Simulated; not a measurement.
CH4BrSi2 at 2 levels of theory: results, times and hardware

CH4BrSi2 (SMILES [SiH3]C=[Si]Br) has 8 atoms, and is taken here as neutral and with spin multiplicity 2. A run at the r²SCAN-D4/def2-SVP level (102 basis functions) took 3.3 s, on 2 threads of an Intel Xeon Platinum 8375C (Ice Lake). Every run below took under ten seconds.

Neighbour distances: Si–Br 2.29 Å, Si–C 1.80 to 1.87 Å, Si–H 1.46 to 1.47 Å, C–H 1.09 Å. Single points, run with an electronic-structure code. Settings: unrestricted. Each one ran with 2 threads of an Intel Xeon Platinum 8375C (Ice Lake).

Method     Basis                     Energy (hartree)  Wall time  Notes
r²SCAN-D4  def2-SVP (102 functions)  −3192.99532       3.3 s      no search from other starts
HF         STO-3G (45 functions)     −3155.57470       0.75 s

No ratio is drawn from the two times, since the runs differ in settings. ⟨S²⟩ of the unrestricted determinant reaches 1.01, against 0.75 for a pure spin state.

The r²SCAN-D4/def2-SVP run was launched with:
    dft run input.yaml --threads 2 --pin off --max-ram 4350MiB --events-out events.jsonl --progress --plain --runs-dir runs

Times are wall-clock times, each measured once on a host shared with other jobs, which makes it rough. The times of the program are those of a development build of December 2026. Unless noted, its times include a search for a lower state from other starts. The results hold for the settings shown, and need not be converged.
